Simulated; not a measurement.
Timings for GaAl3N4: PBEsol and HSE06

The system is a periodic cell of composition GaAl3N4. A run at the HSE06 level (96 atoms, 1×1×1 shifted k mesh) needed 60 s, on one NVIDIA H100 GPU and 2 threads of an AMD EPYC 7R13 (Zen 3).

Cell: 96 atoms, space group P1, edges of 9.389, 10.842 and 10.081 Å, angles of 90°, 10.69 Å³ per atom. Single point with forces, populations, fields on a grid and analysis of states, computed with an electronic-structure code. Settings: plane waves to 420 eV with PAW; a 1×1×1 shifted k mesh; no spin polarisation; symmetry off. HSE06 took 60 s on one NVIDIA H100 GPU and 2 threads of an AMD EPYC 7R13 (Zen 3). Result: gap 5.72 eV, largest force 0.076 eV/Å.

Starting cell: 96 atoms, space group P1, edges of 9.393, 10.846 and 10.068 Å, angles of 90°, 10.68 Å³ per atom. Relaxation of the atoms and part of the cell, computed with an electronic-structure code. Further output: populations. Settings: plane waves to 420 eV with PAW; a 1×1×1 shifted k mesh; no spin polarisation; symmetry off. PBEsol took 17 s on one NVIDIA H100 GPU and 2 threads of an AMD EPYC 7R13 (Zen 3). Result: relaxed volume 10.69 Å³/atom, gap 4.28 eV.

The HSE06 run was launched with:
    dft run in.yaml --threads 2 --pin off --max-ram 30400MiB --runs-dir r --events-out ev --progress --plain --backend cuda --devices 0, --max-vram 18GiB

Times are wall-clock times, each measured once on a host shared with other jobs, which makes it rough. Other jobs may have used the GPU too. The program was a development build of December 2026, and later builds may differ in speed. Gaps are read on the k mesh, which can miss the band edges. The results hold for the settings shown, and need not be converged.
